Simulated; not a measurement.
# The cost of calculations on Li2AuI3

The system is a crystal of composition Li2AuI3. A relaxation of cell and atoms at the r²SCAN+rVV10 level (6 atoms, 4×4×4 k mesh) finished in 57 s, on 2 threads of an Intel Xeon Platinum 8488C (Sapphire Rapids). Every run below took under a minute.

Starting cell: 6 atoms, space group R-3m, edges of 5.994 Å, angles of 88.6°, 35.86 Å³ per atom. Relaxation of cell and atoms, computed with an electronic-structure code. Further output: fields on a grid. Settings: plane waves to 500 eV with PAW; a 4×4×4 k mesh; no spin polarisation. r²SCAN+rVV10 took 57 s on 2 threads of an Intel Xeon Platinum 8488C (Sapphire Rapids). Result: relaxed volume 37.17 Å³/atom, no gap.

Starting cell: 6 atoms, space group R-3m, edges of 6.495 Å, angles of 60.8°, 32.88 Å³ per atom. Relaxation of cell and atoms, run with an electronic-structure code. Settings: plane waves to 420 eV with PAW; a 4×4×4 k mesh; no spin polarisation. PBEsol took 44 s on 2 threads of an Intel Xeon Platinum 8488C (Sapphire Rapids). Result: relaxed volume 35.86 Å³/atom, no gap.

The r²SCAN+rVV10 run was launched with `dft run input.yaml --threads 2 --pin off --max-ram 2211MiB --backend cpu --events-out ev --progress --plain --runs-dir out`.

Times are wall-clock times, each measured once on a shared host, where other jobs can slow it. The program was a development build of December 2026, and later builds may differ in speed. The results hold for the settings shown, and need not be converged.
